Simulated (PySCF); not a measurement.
# AlN2H4Br: results and run times by method

The system is AlN2H4Br in a periodic box. A run at the G₀W₀@PBE0 level (8 atoms, 1×1×1 k mesh) took 37 s in PySCF, on 2 threads of an Arm Neoverse N1, building on an earlier run.

Cell: 8 atoms, edges of 11.000, 14.000 and 13.000 Å, angles of 90°. Single points, run with PySCF 2.14.0. Settings: Gaussian basis def2-svp (all-electron); a 1×1×1 k mesh; no spin polarisation; integrals read from an earlier run. Each run used 2 threads of an Arm Neoverse N1.

| Method | Gap (eV) | Correlation energy (eV/atom) | Wall time | Notes |
| --- | --- | --- | --- | --- |
| RPA@PBE | – | −3.242 | 54 s | 16 frozen bands; time includes a second solve with a finite-size correction |
| G₀W₀@PBE0 | 10.72 | – | 37 s | 16 frozen bands |

No cost ratio is given, because of a start from an earlier run. The 10.72 eV of G₀W₀@PBE0 is a quasiparticle gap; its starting point has 7.03 eV.

The G₀W₀@PBE0 run was launched with `OMP_NUM_THREADS=2 python -u run.py > log`.

Each time is the wall time of a single run on a host shared with other jobs, which makes it rough. Gaps lie between the cell's highest filled and lowest empty level on the k mesh. Results belong to these settings; their convergence is not shown here.
